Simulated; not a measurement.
# CH6GeSn: results and run times by method

CH6GeSn (SMILES [CH3][SnH2][GeH]) has 9 atoms, and is taken here as neutral and with spin multiplicity 1. A run at the r²SCAN-D4/def2-SVP level (102 basis functions) took 3.9 s, on 2 threads of an Intel Xeon at 2.5 GHz (Skylake/Cascade Lake). Every run below took under ten seconds.

Neighbour distances include: Sn–Ge 2.67 Å, Sn–C 2.20 Å, Sn–H 1.71 Å, Ge–H 1.61 Å. Single points, computed with an electronic-structure code. Hardware for each run: 2 threads of an Intel Xeon at 2.5 GHz (Skylake/Cascade Lake).

| Method | Basis | Energy (hartree) | Wall time | Notes |
| --- | --- | --- | --- | --- |
| r²SCAN-D4 | def2-SVP (102 functions) | −2332.70604 | 3.9 s | no search from other starts; core potential |
| HF | STO-3G (56 functions) | −8055.90876 | 1.8 s |  |

No ratio is drawn from the two times, since the runs differ in settings.

The r²SCAN-D4/def2-SVP run was launched with `dft run input.yaml --threads 2 --pin off --max-ram 4350MiB --events-out events.jsonl --progress --plain --runs-dir runs`.

Each time is the wall time of a single run on a shared host, where other jobs can slow it. The program was a development build of December 2026, and later builds may differ in speed. Unless noted, its times include a search for a lower state from other starts. The results hold for the settings shown, and need not be converged.
